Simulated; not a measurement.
# Timings for SiSeClF: r²SCAN and PBE0

SiSeClF (SMILES F[Si](Cl)=[Se]) has 4 atoms, and is taken here as neutral and with spin multiplicity 3, which need not be its ground state. A run at the PBE0/def2-TZVPD level (186 basis functions) took 42 s, on 2 threads of an Intel Xeon 6975P-C (Granite Rapids). Every run below took under a minute.

Neighbour distances: Si–Se 2.05 Å, Si–Cl 2.03 Å, Si–F 1.61 Å. Single point, run with an electronic-structure code. Settings: def2-TZVPD (186 functions); unrestricted. PBE0 took 42 s on 2 threads of an Intel Xeon 6975P-C (Granite Rapids). Result: energy −3250.50888 hartree.

Another geometry was used too. Neighbour distances: Si–Se 2.08 Å, Si–Cl 1.98 Å, Si–F 1.60 Å. Single point, computed with an electronic-structure code. Settings: def2-SVP (82 functions); unrestricted; no search from other starts. r²SCAN-D4 took 4.2 s on 2 threads of an Intel Xeon 6975P-C (Granite Rapids). Result: energy −3250.36980 hartree.

The PBE0/def2-TZVPD run was launched with `dft run input.yaml --threads 2 --pin off --max-ram 4350MiB --events-out events.jsonl --progress --plain --runs-dir runs`.

Each time is the wall time of a single run on a shared host, where other jobs can slow it. The program was a development build of December 2026, and later builds may differ in speed. Unless noted, its times include a search for a lower state from other starts. The results hold for the settings shown, and need not be converged.
